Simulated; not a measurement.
Timings for CW: PBE, PBE0 and more

CW (SMILES [C-]#[W]) has 2 atoms, and is taken here with a charge of −1 and with spin multiplicity 2. A run at the PBE0-D4/def2-SVPD level (55 basis functions) needed 3.3 s, on 2 threads of a virtual AMD Turin (Zen 5).

Neighbour distances: W–C 1.72 Å. Single points, computed with an electronic-structure code. Settings: unrestricted; core potential. Each one ran with 2 threads of a virtual AMD Turin (Zen 5).

Method     Basis                     Energy (hartree)  Wall time  Notes
LDA        def2-TZVPPD               −104.58093        4.9 s
PBE-D4     def2-TZVPPD               −105.04564        12 s
r²SCAN-D4  def2-TZVPPD               −105.05637        24 s
B3LYP-D4   def2-TZVPPD               −105.07761        3.9 s
PBE0-D4    def2-SVPD (55 functions)  −104.92868        3.3 s
ωB97M-V    def2-TZVPPD               −104.93140        14 s
B2PLYP     def2-TZVPPD               −104.90781        14 s       1 frozen orbital

No ratio to PBE-D4/def2-TZVPPD is drawn for the higher levels, because of different settings or searches for a lower state. ⟨S²⟩ of the unrestricted determinant reaches 1.30, against 0.75 for a pure spin state.

The PBE0-D4/def2-SVPD run was launched with:
    dft run input.yaml --threads 2 --pin off --max-ram 5120MiB --backend cpu --events-out ev --progress --plain --runs-dir out

Times are wall-clock times, each measured once on a shared host, where other jobs can slow it. The times of the program are those of a development build of December 2026. Unless noted, its times include a search for a lower state from other starts. Results belong to these settings; their convergence is not shown here.
